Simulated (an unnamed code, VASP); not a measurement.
The cost of calculations on InAl2As3

The system is a crystal of composition InAl2As3. A run at the HSE06 level (6 atoms, 6×6×2 k mesh) took 61 s in the unnamed code, on 4 threads of an AMD EPYC 9B45 (Zen 5).

Cell: 6 atoms, space group P3m1, edges of 4.113, 4.113 and 10.091 Å, angles of 90°, 90° and 120°, 24.64 Å³ per atom. Single points with forces, stress and bands on a path, computed with the unnamed code. Settings: no spin polarisation. Hardware for each run: 4 threads of an AMD EPYC 9B45 (Zen 5).

Method  Basis        k mesh   Gap (eV)  Pressure (GPa)  Largest force (eV/Å)  Wall time
PBE     PAW, 420 eV  12×12×4  0.84      2.0             0.050                 4.8 s
r²SCAN  PAW, 500 eV  12×12×4  1.38      0.0             0.006                 6.4 s
HSE06   PAW, 420 eV  6×6×2    1.64      0.1             0.045                 61 s
PBE0    PAW, 420 eV  6×6×2    2.25      0.0             0.056                 64 s

No ratio to PBE is drawn for r²SCAN, HSE06 or PBE0, since the runs differ in settings.

Starting cell: 6 atoms, space group P3m1, edges of 4.154, 4.154 and 10.187 Å, angles of 90°, 90° and 120°, 25.38 Å³ per atom. Relaxation of cell and atoms, computed with VASP 6.6.1. Settings: plane waves to 550 eV with PAW (Al, As, In_d); a 6×6×2 k mesh; no spin polarisation; r²SCAN. Result: relaxed volume 24.63 Å³/atom, gap 1.38 eV.

The HSE06 run was launched with:
    dft run input.yaml --threads 4 --pin off --max-ram 6451MiB --backend cpu --events-out ev --progress --plain --runs-dir out

Times are wall-clock times, each measured once on a shared host, where other jobs can slow it. The times of the unnamed code are those of a development build of December 2026. Gaps are read on the k mesh, which can miss the band edges. The results hold for the settings shown, and need not be converged.
